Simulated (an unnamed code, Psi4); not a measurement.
The cost of calculations on GeSiNH7

GeSiNH7 has 10 atoms, and is taken here with a charge of −1 and with spin multiplicity 2. A run at the ωB97X-D/def2-SVPD level (138 basis functions) finished in 36 s in Psi4, on 1 thread of an Intel Xeon Platinum 8488C (Sapphire Rapids).

Neighbour distances include: Ge–N 1.84 Å, Si–N 1.74 Å, Ge–H 1.53 to 1.54 Å, Si–H 1.49 to 1.50 Å. Single point, computed with Psi4 1.11. Settings: def2-SVPD (138 functions); unrestricted; density fitting. ωB97X-D took 36 s on 1 thread of an Intel Xeon Platinum 8488C (Sapphire Rapids). Result: energy −2425.07257 hartree.

The highest filled level lies above zero in at least one run, where the extra charge is then held only by the finite basis.

Another geometry was used too. Neighbour distances include: Ge–N 2.14 Å, Si–N 1.70 Å, Ge–H 1.57 to 1.67 Å, Si–H 1.50 to 1.52 Å. Single point, run with the unnamed code. Settings: def2-SVP (99 functions); unrestricted; HF. Result: energy −2422.37612 hartree.

The ωB97X-D/def2-SVPD run was launched with:
    psi4 -i input.dat -o output.dat -n 1

Times are wall-clock times, each measured once on a host shared with other jobs, which makes it rough. The unnamed code was a development build of December 2026. The results hold for the settings shown, and need not be converged.
